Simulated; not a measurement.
# The cost of calculations on C4H5Li

C4H5Li has 10 atoms, and is taken here as neutral and with spin multiplicity 1. A run at the CCSD(T)/def2-SVP level (90 basis functions) finished in 5.4 s, on 2 threads of an Arm Neoverse V1. Every run below took under ten seconds.

Neighbour distances: C–C 1.35 to 1.47 Å, Li–C 1.96 to 2.49 Å, C–H 1.09 to 1.10 Å. Single points, computed with an electronic-structure code. Each run used 2 threads of an Arm Neoverse V1.
- MP2 (def2-TZVPP, 213 functions; 4 frozen orbitals): 4.8 s; energy −162.51007 hartree, correlation energy −0.68886 hartree
- CCSD(T) (def2-SVP, 90 functions; 4 frozen orbitals): 5.4 s; energy −162.24939 hartree, correlation energy −0.60542 hartree

No cost ratio is given, since the runs differ in settings.

Another geometry was used too. Neighbour distances: C–C 1.33 to 1.46 Å, Li–C 1.90 to 2.52 Å, C–H 1.08 to 1.10 Å. Single point, run with an electronic-structure code. Settings: def2-SVP (90 functions); no search from other starts. r²SCAN-D4 took 1.9 s on 2 threads of an Arm Neoverse V1. Result: energy −162.65886 hartree.

The CCSD(T)/def2-SVP run was launched with `dft run input.yaml --threads 2 --pin off --max-ram 4350MiB --events-out events.jsonl --progress --plain --runs-dir runs`.

Each time is the wall time of a single run on a shared host, where other jobs can slow it. The times of the program are those of a development build of December 2026. Unless noted, its times include a search for a lower state from other starts. The results hold for the settings shown, and need not be converged.
